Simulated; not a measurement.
# Timings for Si15C15Cl: PBE, HSE06 and more

The system is a supercell of composition Si15C15Cl with a charge of +1 per cell. A run at the HSE06 level (31 atoms, 1×1×1 shifted k mesh) took 21 s, on 8 threads of an Intel Xeon Platinum 8488C (Sapphire Rapids), building on an earlier run.

Cell: 31 atoms, edges of 6.188, 6.188 and 10.129 Å, angles of 90°, 90° and 120°, 10.83 Å³ per atom. Single points with forces, run with an electronic-structure code. Settings: a 1×1×1 shifted k mesh; spin-polarised; total moment held. Each one ran with 8 threads of an Intel Xeon Platinum 8488C (Sapphire Rapids).
- PBE (plane waves to 550 eV with PAW (an earlier set)): 3.1 s; gap 0.58 eV, largest force 0.023 eV/Å, net moment 2.00 μB
- r²SCAN (plane waves to 500 eV with PAW (an earlier set)): 5.0 s; gap 1.11 eV, largest force 0.237 eV/Å, net moment 2.00 μB
- HSE06 (plane waves to 420 eV with PAW (an earlier set); started from an earlier run; also populations, field gradients and analysis of states): 21 s; largest force 0.265 eV/Å

No ratio to PBE is drawn for r²SCAN or HSE06, since the runs differ in settings. At one k point in this cell, the results of HSE06 may be off.

The HSE06 run was launched with `dft run input.yaml --threads 8 --pin off --max-ram 18841MiB --backend cpu --events-out ev --progress --plain --runs-dir out`.

Each time is the wall time of a single run on a host shared with other jobs, which makes it rough. The times of the program are those of a development build of December 2026. With spin, its times can include a search for a lower state. Gaps lie between the cell's highest filled and lowest empty level on the k mesh. The 1×1×1 mesh is coarse, and a denser one would cost more. The results hold for the settings shown, and need not be converged.
